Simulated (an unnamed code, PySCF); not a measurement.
C5H7FSi: results and run times by method

C5H7FSi (SMILES CC1=C[SiH2]C=C1F) has 14 atoms, and is taken here as neutral and with spin multiplicity 1. An NMR calculation at the PBE0/pcSseg-1 level (161 basis functions) finished in PySCF, on 1 thread of an Arm Neoverse N1.

Neighbour distances include: Si–C 1.88 Å, C–F 1.35 Å, C–C 1.33 to 1.49 Å, Si–H 1.46 Å. Single points, run with the unnamed code. Each one ran with 2 threads of an Intel Xeon Platinum 8259CL (Cascade Lake).

Method     Basis                     Energy (hartree)  HOMO–LUMO gap (eV)  Wall time  Notes
r²SCAN-D4  def2-SVP (137 functions)  −583.54904        3.65                2.7 s      no search from other starts
HF         STO-3G (46 functions)     −574.70911        –                   0.44 s

Neighbour distances include: Si–C 1.88 Å, C–F 1.35 Å, C–C 1.33 to 1.49 Å, Si–H 1.46 Å. NMR calculation with field gradients, run with PySCF 2.14.0 (with in-house routines). Settings: pcSseg-1 (161 functions); density fitting; PBE0. Result: mean C shielding 68.3 ppm, mean H shielding 27.90 ppm, HOMO–LUMO gap 5.29 eV.

The r²SCAN-D4/def2-SVP run was launched with:
    dft run input.yaml --threads 2 --pin off --max-ram 5220MiB --events-out events.jsonl --progress --plain --runs-dir runs

Times are wall-clock times, each measured once on a shared host, where other jobs can slow it. The times of the unnamed code are those of a development build of December 2026. Unless noted, its times include a search for a lower state from other starts. Results belong to these settings; their convergence is not shown here.
